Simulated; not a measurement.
The cost of calculations on AlSnH4F

AlSnH4F has 7 atoms, and is taken here as neutral and with spin multiplicity 1. A run at the CCSD(T)/def2-TZVPP level (179 basis functions) took 65 s, on 2 threads of an Arm Neoverse V1.

Neighbour distances: Al–Sn 2.80 Å, Sn–H 1.72 Å, F–H 0.93 Å. No bond of normal length joins HF and AlSnH3, which come within 2.52 Å. Single points, computed with an electronic-structure code. Settings: def2-TZVPP (179 functions); core potential. Hardware for each run: 2 threads of an Arm Neoverse V1.

Method     Energy (hartree)  Correlation energy (hartree)  HOMO–LUMO gap (eV)  Wall time  Notes
PBE-D4     −558.74388        –                             –                   1.9 s
r²SCAN-D4  −558.98376        –                             –                   3.9 s
B3LYP-D4   −559.09247        –                             –                   2.6 s
PBE0-D4    −558.77626        –                             3.31                2.7 s
ωB97M-V    −558.87816        –                             –                   9.5 s
CCSD(T)    −557.75026        −0.71303                      –                   65 s       10 frozen orbitals

At the same numerical settings on the same kind of machine, r²SCAN-D4 took about 2.1 times as long as PBE-D4, ωB97M-V about 5.0 times and CCSD(T) about 34 times.

The CCSD(T) run was launched with:
    dft run in.yaml --threads 2 --pin off --events-out ev --progress --plain --max-ram 4352MiB

Times are wall-clock times, each measured once on a shared host, where other jobs can slow it. The program was a development build of December 2026, and later builds may differ in speed. Unless noted, its times include a search for a lower state from other starts. Results belong to these settings; their convergence is not shown here.
